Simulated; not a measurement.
# Si2H4F at 6 levels of theory: results, times and hardware

Si2H4F has 7 atoms, and is taken here with a charge of −1 and with spin multiplicity 1. A run at the CCSD(T)/def2-TZVPPD level (204 basis functions) needed 71 s, on 2 threads of an Arm Neoverse V1. Every run below took under five minutes.

Neighbour distances: Si–Si 2.15 Å, Si–H 1.67 Å, F–H 0.96 Å, H–H 0.75 Å. No bond of normal length joins HF, Si2H and H2, which come within 2.39 Å. Single points, computed with an electronic-structure code. Settings: def2-TZVPPD (204 functions). Hardware for each run: 2 threads of an Arm Neoverse V1.

| Method | Energy (hartree) | Correlation energy (hartree) | HOMO–LUMO gap (eV) | Wall time | Notes |
| --- | --- | --- | --- | --- | --- |
| PBE-D4 | −680.87154 | – | – | 2.3 s |  |
| r²SCAN-D4 | −681.15743 | – | – | 4.8 s |  |
| B3LYP-D4 | −681.31247 | – | – | 5.5 s |  |
| PBE0-D4 | −680.91683 | – | 3.91 | 4.3 s |  |
| ωB97M-V | −681.17476 | – | – | 15 s |  |
| CCSD(T) | −680.21549 | −0.61034 | – | 71 s | 11 frozen orbitals |

At the same numerical settings on the same kind of machine, r²SCAN-D4 took about 2.1 times as long as PBE-D4, ωB97M-V about 6.4 times and CCSD(T) about 31 times.

The CCSD(T) run was launched with `dft run in.yaml --threads 2 --pin off --events-out ev --progress --plain --max-ram 4352MiB`.

Each time is the wall time of a single run on a host shared with other jobs, which makes it rough. The times of the program are those of a development build of December 2026. Unless noted, its times include a search for a lower state from other starts. The results hold for the settings shown, and need not be converged.
